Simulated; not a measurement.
# C7B at 3 levels of theory: results, times and hardware

C7B has 8 atoms, and is taken here with a charge of +1 and with spin multiplicity 1. A run at the PBE0-D4/def2-TZVP level (248 basis functions) took 3.1 s, on 4 threads of an Arm Neoverse V2. Every run below took under ten seconds.

Neighbour distances: C–C 1.29 to 1.36 Å, B–C 1.45 to 1.94 Å. Single points, computed with an electronic-structure code. Settings: def2-TZVP (248 functions); no search from other starts. Hardware for each run: 4 threads of an Arm Neoverse V2.

| Method | Energy (hartree) | HOMO–LUMO gap (eV) | Wall time | Notes |
| --- | --- | --- | --- | --- |
| PBE-D4 | −290.67125 | 1.06 | 2.2 s | started from an earlier run |
| HF | −289.18625 | 9.24 | 3.4 s | started from an earlier run |
| PBE0-D4 | −290.65572 | 2.90 | 3.1 s |  |

No ratio to PBE-D4 is drawn for PBE0-D4, since the runs differ in settings.

The PBE0-D4 run was launched with `dft run in.yaml --threads 4 --pin off --events-out ev --progress --plain --max-ram 4787MiB`.

Each time is the wall time of a single run on a shared host, where other jobs can slow it. The times of the program are those of a development build of December 2026. The results hold for the settings shown, and need not be converged.
